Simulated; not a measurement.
# How long does CCSD(T) take for CH6BO?

CH6BO has 9 atoms, and is taken here with a charge of +1 and with spin multiplicity 1. A run at the CCSD(T)/def2-TZVPP level (177 basis functions) finished in 23 s, on 2 threads of an Arm Neoverse V2. Every run below took under a minute.

Neighbour distances include: C–O 1.23 Å, B–O 1.40 Å, C–H 1.09 Å, B–H 1.18 Å. No bond of normal length joins CH4BO and H2, which come within 2.48 Å. Single points, computed with an electronic-structure code. Settings: def2-TZVPP (177 functions). Hardware for each run: 2 threads of an Arm Neoverse V2.
- PBE-D4: 1.2 s; energy −141.30060 hartree
- r²SCAN-D4: 2.2 s; energy −141.40088 hartree
- B3LYP-D4: 1.5 s; energy −141.50805 hartree
- PBE0-D4: 1.4 s; energy −141.31258 hartree, HOMO–LUMO gap 6.78 eV
- ωB97M-V: 4.7 s; energy −141.41269 hartree
- CCSD(T) (3 frozen orbitals): 23 s; energy −141.19785 hartree, correlation energy −0.55343 hartree

On like hardware and at like settings, r²SCAN-D4 took about 1.9 times as long as PBE-D4, ωB97M-V about 3.9 times and CCSD(T) about 19 times.

The CCSD(T) run was launched with `dft run in.yaml --threads 2 --pin off --events-out ev --progress --plain --max-ram 4352MiB`.

Times are wall-clock times, each measured once on a host shared with other jobs, which makes it rough. The program was a development build of December 2026, and later builds may differ in speed. Unless noted, its times include a search for a lower state from other starts. Results belong to these settings; their convergence is not shown here.
